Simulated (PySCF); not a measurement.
# C2H3F2NO at 2 levels of theory: results, times and hardware

C2H3F2NO (SMILES NC(=O)C(F)F) has 9 atoms, and is taken here as neutral and with spin multiplicity 1. An NMR calculation at the PBE0/pcSseg-1 level (117 basis functions) needed 7.8 s in PySCF, on 1 thread of an Arm Neoverse V1.

Neighbour distances include: C–F 1.36 Å, C–O 1.20 Å, C–N 1.34 Å, C–C 1.55 Å. NMR calculations, computed with PySCF 2.14.0 (with in-house routines). Settings: density fitting. Hardware for each run: 1 thread of an Arm Neoverse V1.

| Method | Basis | Mean C shielding (ppm) | Mean H shielding (ppm) | HOMO–LUMO gap (eV) | Wall time | Notes |
| --- | --- | --- | --- | --- | --- | --- |
| PW91 | 6-31++G** (126 functions) | 59.0 | 26.26 | 4.95 | 13 s |  |
| PBE0 | pcSseg-1 (117 functions) | 44.9 | 26.32 | 7.85 | 7.8 s | also field gradients |

No cost ratio is given, since the runs differ in settings.

Each time is the wall time of a single run on a shared host, where other jobs can slow it. The results hold for the settings shown, and need not be converged.
